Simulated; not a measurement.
# C2H14Si3Sn at 3 levels of theory: results, times and hardware

C2H14Si3Sn has 20 atoms, and is taken here as neutral and with spin multiplicity 3, which need not be its ground state. A run at the PBE0-D4/def2-TZVP level (307 basis functions) finished in 4.7 min, on 4 threads of an Intel Xeon at 2.5 GHz. Every run below took under five minutes.

Neighbour distances include: Sn–Si 2.59 Å, Sn–C 2.20 Å, C–C 1.53 Å, Si–H 1.51 Å. Single points, run with an electronic-structure code. Settings: def2-TZVP (307 functions); unrestricted; no search from other starts; core potential. Each run used 4 threads of an Intel Xeon at 2.5 GHz.
- PBE-D4 (started from an earlier run): 36 s; energy −1166.71502 hartree
- r²SCAN-D4 (started from an earlier run): 89 s; energy −1167.22826 hartree
- PBE0-D4: 4.7 min; energy −1166.82455 hartree

No ratio to PBE-D4 is drawn for r²SCAN-D4 or PBE0-D4, because of different settings or a start from an earlier run.

The PBE0-D4 run was launched with `dft run in.yaml --threads 4 --pin off --events-out ev --progress --plain --max-ram 4787MiB`.

Times are wall-clock times, each measured once on a host shared with other jobs, which makes it rough. The program was a development build of December 2026, and later builds may differ in speed. The results hold for the settings shown, and need not be converged.
